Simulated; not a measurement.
# The cost of calculations on Hf30TaO64

The system is a supercell of composition Hf30TaO64 with a charge of −2 per cell. A run at the HSE06 level (95 atoms, 1×1×1 shifted k mesh) finished in 1.7 min, on one NVIDIA GB200 GPU and 8 threads of an Arm Neoverse V2.

Cell: 95 atoms, edges of 10.192, 10.353 and 10.541 Å, angles of 90°, 99.6° and 90°, 11.54 Å³ per atom. Single points with forces, populations and analysis of states, run with an electronic-structure code. Settings: a 1×1×1 shifted k mesh; spin-polarised; symmetry off. Each one ran with one NVIDIA GB200 GPU and 8 threads of an Arm Neoverse V2.

| Method | Basis | Gap (eV) | Largest force (eV/Å) | Net moment (μB) | Wall time |
| --- | --- | --- | --- | --- | --- |
| r²SCAN | PAW, 500 eV | 0.72 | 0.810 | 1.00 | 9.9 s |
| HSE06 | PAW, 420 eV | 1.94 | 1.310 | 1.00 | 1.7 min |

No cost ratio is given, since the runs differ in settings. The forces show that the atoms are well away from equilibrium.

The HSE06 run was launched with `dft run in.yaml --threads 8 --pin off --max-ram 118750MiB --runs-dir r --events-out ev --progress --plain --backend cuda --devices 0, --max-vram 170GiB`.

Each time is the wall time of a single run on a host shared with other jobs, which makes it rough. Other jobs may have used the GPU too. The program was a development build of December 2026, and later builds may differ in speed. With spin, its times can include a search for a lower state. Gaps lie between the cell's highest filled and lowest empty level on the k mesh. The results hold for the settings shown, and need not be converged.
